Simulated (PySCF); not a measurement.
What PBE0 and B3LYP cost for C7H9OPS

C7H9OPS (SMILES CC1CP1(=S)c1ccco1) has 19 atoms, and is taken here as neutral and with spin multiplicity 1. An NMR calculation at the B3LYP/pcSseg-1 level (229 basis functions) needed 36 s in PySCF, on 1 thread of an Arm Neoverse V2. Every run below took under a minute.

Neighbour distances include: P–S 1.94 Å, C–P 1.79 to 1.81 Å, C–O 1.35 to 1.36 Å, C–C 1.36 to 1.54 Å. NMR calculations, computed with PySCF 2.14.0 (with in-house routines). Settings: pcSseg-1 (229 functions); density fitting. Each one ran with 1 thread of an Arm Neoverse V2.

Method  Mean C shielding (ppm)  Mean H shielding (ppm)  HOMO–LUMO gap (eV)  Wall time  Notes
B3LYP   91.4                    28.06                   4.99                36 s
PBE0    96.8                    27.64                   5.75                37 s       continuum solvent, methanol

No cost ratio is given, since the runs differ in settings.

Each time is the wall time of a single run on a shared host, where other jobs can slow it. Results belong to these settings; their convergence is not shown here.
